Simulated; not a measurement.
# What PBE and RPA@PBE cost for C14H31BO2

C14H31BO2 (SMILES CCCCCCCCCCCCCCB(O)O) has 48 atoms, and is taken here as neutral and with spin multiplicity 1. A run at the RPA@PBE/def2-SVP level (393 basis functions) needed 11 s, on one NVIDIA H100 GPU and 2 threads of an AMD EPYC 7R13 (Zen 3), building on an earlier run. Every run below took under a minute.

Neighbour distances include: B–O 1.36 to 1.37 Å, C–C 1.52 to 1.53 Å, B–C 1.59 Å, O–H 0.96 Å. Single points, run with an electronic-structure code. Settings: no search from other starts. Hardware for each run: one NVIDIA H100 GPU and 2 threads of an AMD EPYC 7R13 (Zen 3).

| Method | Basis | Energy (hartree) | Correlation energy (hartree) | HOMO–LUMO gap (eV) | Dipole (D) | Wall time | Notes |
| --- | --- | --- | --- | --- | --- | --- | --- |
| PBE-D4 | def2-SVP (393 functions) | −726.11139 | – | 7.19 | – | 5.5 s | started from an earlier run |
| r²SCAN-D4 | def2-TZVP (713 functions) | −727.43177 | – | 7.64 | 2.94 | 11 s | density fitting; started from an earlier run; also forces |
| HF | 6-31G (215 functions) | −722.43436 | – | 16.90 | – | 3.8 s |  |
| B3LYP-D4 | 6-31G (215 functions) | −727.46372 | – | 9.45 | – | 6.0 s |  |
| PBE0-D4 | def2-SVP (393 functions) | −726.24059 | – | 9.61 | – | 10 s | started from an earlier run |
| MP2 | def2-SVP (393 functions) | −724.69787 | −2.47011 | – | – | 7.5 s | 17 frozen orbitals; started from an earlier run |
| RPA@PBE | def2-SVP (393 functions) | −726.16137 | −4.05483 | – | – | 11 s | 17 frozen orbitals; started from an earlier run |

No ratio to PBE-D4/def2-SVP is drawn for the higher levels, because of different settings or a start from an earlier run.

The RPA@PBE/def2-SVP run was launched with `dft run in.yaml --threads 2 --pin off --events-out ev --progress --plain --max-ram 32768MiB --backend cuda --devices 0, --max-vram 18GiB`.

Each time is the wall time of a single run on a host shared with other jobs, which makes it rough. Other jobs may have used the GPU too. The program was a development build of December 2026, and later builds may differ in speed. The results hold for the settings shown, and need not be converged.
